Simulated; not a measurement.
Timings for PNH: PBE, CCSDT(Q) and more

PNH has 3 atoms, and is taken here as neutral and with spin multiplicity 4, which need not be its ground state. A run at the CCSDT(Q)/cc-pVTZ level (78 basis functions) needed 24 s, on one NVIDIA H100 GPU and 2 threads of an AMD EPYC 7R13 (Zen 3). Every run below took under a minute.

Neighbour distances: P–N 1.54 Å, N–H 1.02 Å. Single points, computed with an electronic-structure code.

Method    Basis                       Energy (hartree)  Correlation energy (hartree)  Dipole (D)  Wall time  Hardware                                            Notes
BLYP      cc-pVTZ (78 functions)      −396.53782        –                             –           3.4 s      1 thread, AMD EPYC 7R13 (Zen 3)                     unrestricted
PBE       cc-pVTZ (78 functions)      −396.32648        –                             –           3.4 s      1 thread, AMD EPYC 7R13 (Zen 3)                     unrestricted
r²SCAN    cc-pVTZ (78 functions)      −396.49786        –                             2.17        20 s       1 thread, AMD EPYC 7R13 (Zen 3)                     unrestricted; also forces
HF        cc-pVTZ (78 functions)      −395.68133        –                             –           1.5 s      1 thread, AMD EPYC 7R13 (Zen 3)                     unrestricted
B3LYP     cc-pVTZ (78 functions)      −396.56929        –                             –           4.8 s      1 thread, AMD EPYC 7R13 (Zen 3)                     unrestricted
PBE0      cc-pVTZ (78 functions)      −396.36001        –                             2.12        4.2 s      1 thread, AMD EPYC 7R13 (Zen 3)                     unrestricted; also forces
ωB97M-V   cc-pVTZ (78 functions)      −396.50693        –                             2.06        14 s       1 thread, AMD EPYC 7R13 (Zen 3)                     unrestricted; also forces
B2PLYP    cc-pVTZ (78 functions)      −396.38515        –                             –           4.9 s      1 thread, AMD EPYC 7R13 (Zen 3)                     6 frozen orbitals; unrestricted
RPA@PBE   cc-pVTZ (78 functions)      −396.14133        −0.50530                      –           4.6 s      1 thread, AMD EPYC 7R13 (Zen 3)                     6 frozen orbitals; unrestricted
CCSD(T)   cc-pVTZ (78 functions)      −395.98496        −0.30362                      –           22 s       1 thread, AMD EPYC 7R13 (Zen 3)                     6 frozen orbitals; unrestricted; also forces
CCSD(T)   def2-QZVPP (157 functions)  −396.01818        −0.32406                      –           25 s       4 threads, Intel Xeon 6975P-C (Granite Rapids)      6 frozen orbitals; unrestricted
CCSDT(Q)  cc-pVTZ (78 functions)      −395.98652        −0.30518                      –           24 s       1 × NVIDIA H100 + 2 threads, AMD EPYC 7R13 (Zen 3)  6 frozen orbitals; unrestricted
full CI   6-31G (24 functions)        −395.67532        –                             –           57 s       1 × NVIDIA H100 + 2 threads, AMD EPYC 7R13 (Zen 3)  6 frozen orbitals; restricted open-shell

No ratio to PBE/cc-pVTZ is drawn for the higher levels, because of different hardware or settings or searches for a lower state. CCSDT(Q)/cc-pVTZ lies 1.56 millihartree below CCSD(T)/cc-pVTZ.

The CCSDT(Q)/cc-pVTZ run was launched with:
    dft run in.yaml --threads 2 --pin off --events-out ev --progress --plain --max-ram 24576MiB --backend cuda --devices 0, --max-vram 18GiB

Each time is the wall time of a single run on a host shared with other jobs, which makes it rough. Other jobs may have used the GPU too. The program was a development build of December 2026, and later builds may differ in speed. Unless noted, its times include a search for a lower state from other starts. Results belong to these settings; their convergence is not shown here.
